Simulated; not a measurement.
# C5H3BrOS: results and run times by method

C5H3BrOS (SMILES O=c1ccsc(Br)c1) has 11 atoms, and is taken here as neutral and with spin multiplicity 1. A run at the r²SCAN-D4/def2-SVP level (149 basis functions) finished in 4.2 s, on 4 threads of an Arm Neoverse N1.

Neighbour distances include: C–Br 1.90 Å, C–S 1.73 to 1.74 Å, C–O 1.22 Å, C–C 1.34 to 1.46 Å. Single points, run with an electronic-structure code. Each one ran with 4 threads of an Arm Neoverse N1.

| Method | Basis | Energy (hartree) | Wall time | Notes |
| --- | --- | --- | --- | --- |
| r²SCAN-D4 | def2-SVP (149 functions) | −3239.07037 | 4.2 s | no search from other starts |
| HF | STO-3G (60 functions) | −3200.39979 | 0.57 s |  |

No cost ratio is given, since the runs differ in settings.

The r²SCAN-D4/def2-SVP run was launched with `dft run input.yaml --threads 4 --pin off --max-ram 7830MiB --events-out events.jsonl --progress --plain --runs-dir runs`.

Times are wall-clock times, each measured once on a shared host, where other jobs can slow it. The program was a development build of December 2026, and later builds may differ in speed. Unless noted, its times include a search for a lower state from other starts. Results belong to these settings; their convergence is not shown here.
